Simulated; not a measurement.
# What PBE and r²SCAN cost for Zn17S18

The system is a supercell of composition Zn17S18. A run at the r²SCAN level (35 atoms, 3×3×1 k mesh) needed 3.7 min, on 4 threads of an Arm Neoverse V2. Every run below took under five minutes.

Starting cell: 35 atoms, edges of 9.169 Å, angles of 77.9°, 20.75 Å³ per atom. Relaxation of the atoms, computed with an electronic-structure code. Further output: fields on a grid. Settings: plane waves to 420 eV with PAW; a 2×2×2 shifted k mesh; no spin polarisation. PBE took 2.3 min on 4 threads of an Arm Neoverse V2. Result: no gap.

Another structure of this composition: 35 atoms, edges of 6.603, 6.603 and 18.690 Å, angles of 90°, 90° and 120°, 20.16 Å³ per atom. Single point with forces, stress, populations and field gradients, run with an electronic-structure code. Settings: plane waves to 500 eV with PAW; a 3×3×1 k mesh; spin-polarised. r²SCAN took 3.7 min on 4 threads of an Arm Neoverse V2. Result: no gap, pressure −1.2 GPa, largest force 0.154 eV/Å, net moment 1.35 μB.

The r²SCAN run was launched with `dft run input.yaml --threads 4 --pin off --max-ram 10240MiB --backend cpu --events-out ev --progress --plain --runs-dir out`.

Each time is the wall time of a single run on a host shared with other jobs, which makes it rough. The times of the program are those of a development build of December 2026. With spin, its times can include a search for a lower state. Results belong to these settings; their convergence is not shown here.
